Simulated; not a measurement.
# What r²SCAN and CCSD(T) cost for C3H10BNO2

C3H10BNO2 (SMILES CC(N)CB(O)O) has 17 atoms, and is taken here as neutral and with spin multiplicity 1. A run at the CCSD(T)/def2-SVP level (148 basis functions) took 43 s, on 4 threads of an Arm Neoverse V1.

Neighbour distances include: C–N 1.48 Å, B–O 1.36 to 1.37 Å, C–C 1.53 Å, B–C 1.59 Å. Single points, run with an electronic-structure code. Hardware for each run: 4 threads of an Arm Neoverse V1.
- MP2 (def2-TZVPP, 357 functions; 7 frozen orbitals): 9.6 s; energy −349.88019 hartree, correlation energy −1.32323 hartree
- CCSD(T) (def2-SVP, 148 functions; 7 frozen orbitals): 43 s; energy −349.31186 hartree, correlation energy −1.15683 hartree

No ratio is drawn from the two times, since the runs differ in settings.

Another geometry was used too. Neighbour distances include: C–N 1.46 Å, B–O 1.35 Å, C–C 1.53 Å, B–C 1.61 Å. Single point, computed with an electronic-structure code. Settings: def2-SVP (148 functions); no search from other starts. r²SCAN-D4 took 2.3 s on 4 threads of an Arm Neoverse V1. Result: energy −350.06290 hartree.

The CCSD(T)/def2-SVP run was launched with `dft run input.yaml --threads 4 --pin off --max-ram 7830MiB --events-out events.jsonl --progress --plain --runs-dir runs`.

Times are wall-clock times, each measured once on a host shared with other jobs, which makes it rough. The program was a development build of December 2026, and later builds may differ in speed. Unless noted, its times include a search for a lower state from other starts. The results hold for the settings shown, and need not be converged.
